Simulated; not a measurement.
# The cost of calculations on Sn21H31Br

Sn21H31Br has 53 atoms, and is taken here as neutral and with spin multiplicity 1. A run at the RPA@PBE/def2-SVP level (733 basis functions) finished in 20 s, on one NVIDIA H100 GPU and 10 threads of an AMD EPYC 7R13 (Zen 3), building on an earlier run. Every run below took under a minute.

Neighbour distances: Sn–Sn 2.79 to 2.82 Å, Sn–Br 2.56 Å, Sn–H 1.72 to 1.73 Å. Single points, computed with an electronic-structure code. Settings: no search from other starts; core potential; started from an earlier run. Each one ran with one NVIDIA H100 GPU and 10 threads of an AMD EPYC 7R13 (Zen 3).
- PBE-D4 (def2-SVP, 733 functions; density fitting): 4.5 s; energy −7092.72940 hartree, HOMO–LUMO gap 2.95 eV
- r²SCAN-D4 (def2-TZVP, 1284 functions; density fitting): 8.5 s; energy −7095.32268 hartree, HOMO–LUMO gap 3.28 eV
- PBE0-D4 (def2-SVP, 733 functions; density fitting): 6.5 s; energy −7093.08582 hartree, HOMO–LUMO gap 4.47 eV
- MP2 (def2-SVP, 733 functions; 93 frozen orbitals): 15 s; energy −7073.38827 hartree, correlation energy −2.60519 hartree
- RPA@PBE (def2-SVP, 733 functions; 93 frozen orbitals): 20 s; energy −7074.97598 hartree, correlation energy −4.57881 hartree

No ratio to PBE-D4/def2-SVP is drawn for the higher levels, because of different settings or a start from an earlier run.

The RPA@PBE/def2-SVP run was launched with `dft run in.yaml --threads 10 --pin off --events-out ev --progress --plain --max-ram 110592MiB --backend cuda --devices 0, --max-vram 75GiB`.

Times are wall-clock times, each measured once on a host shared with other jobs, which makes it rough. The program was a development build of December 2026, and later builds may differ in speed. The results hold for the settings shown, and need not be converged.
